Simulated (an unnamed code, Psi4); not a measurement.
# Si2NH5Cl at 3 levels of theory: results, times and hardware

Si2NH5Cl (SMILES N[SiH]([SiH2])Cl) has 9 atoms, and is taken here as neutral and with spin multiplicity 2.

Neighbour distances include: Si–Cl 2.05 Å, Si–Si 2.27 Å, Si–N 1.73 Å, Si–H 1.47 to 1.48 Å. Single points, computed with the unnamed code. Settings: unrestricted. Each run used 2 threads of an Intel Xeon 6975P-C (Granite Rapids).

| Method | Basis | Energy (hartree) | Wall time | Notes |
| --- | --- | --- | --- | --- |
| r²SCAN-D4 | def2-SVP (93 functions) | −1096.48414 | 1.8 s | no search from other starts |
| HF | STO-3G (37 functions) | −1082.46164 | 0.18 s |  |

No ratio is drawn from the two times, since the runs differ in settings.

Another geometry was used too. Neighbour distances include: Si–Cl 2.08 Å, Si–Si 2.34 Å, Si–N 1.71 Å, Si–H 1.48 to 1.49 Å. Single point, computed with Psi4 1.11. Settings: def2-SVP (93 functions); unrestricted; density fitting; B3LYP-D3(BJ). Result: energy −1096.66955 hartree, dipole 2.07 D.

The B3LYP-D3(BJ)/def2-SVP run was launched with `python clh5nsi2.py`.

Times are wall-clock times, each measured once on a host shared with other jobs, which makes it rough. The times of the unnamed code are those of a development build of December 2026. Unless noted, its times include a search for a lower state from other starts. Results belong to these settings; their convergence is not shown here.
